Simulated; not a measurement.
# What HF and r²SCAN cost for CH5FGeSn

CH5FGeSn (SMILES C.[F][Ge]#[SnH]) has 9 atoms, and is taken here as neutral and with spin multiplicity 1. A run at the r²SCAN-D4/def2-SVP level (111 basis functions) took 2.3 s, on 2 threads of an Arm Neoverse V1. Every run below took under ten seconds.

Neighbour distances: Sn–Ge 2.79 Å, Ge–F 1.84 Å, Sn–H 1.81 Å, C–H 1.08 to 1.09 Å. No bond of normal length joins CH4 and SnGeHF, which come within 2.59 Å. Single points, run with an electronic-structure code. Each one ran with 2 threads of an Arm Neoverse V1.
- r²SCAN-D4 (def2-SVP, 111 functions; no search from other starts; core potential): 2.3 s; energy −2431.87819 hartree
- HF (STO-3G, 60 functions): 0.60 s; energy −8153.29299 hartree

No cost ratio is given, since the runs differ in settings.

The r²SCAN-D4/def2-SVP run was launched with `dft run input.yaml --threads 2 --pin off --max-ram 4350MiB --events-out events.jsonl --progress --plain --runs-dir runs`.

Each time is the wall time of a single run on a shared host, where other jobs can slow it. The times of the program are those of a development build of December 2026. Unless noted, its times include a search for a lower state from other starts. The results hold for the settings shown, and need not be converged.
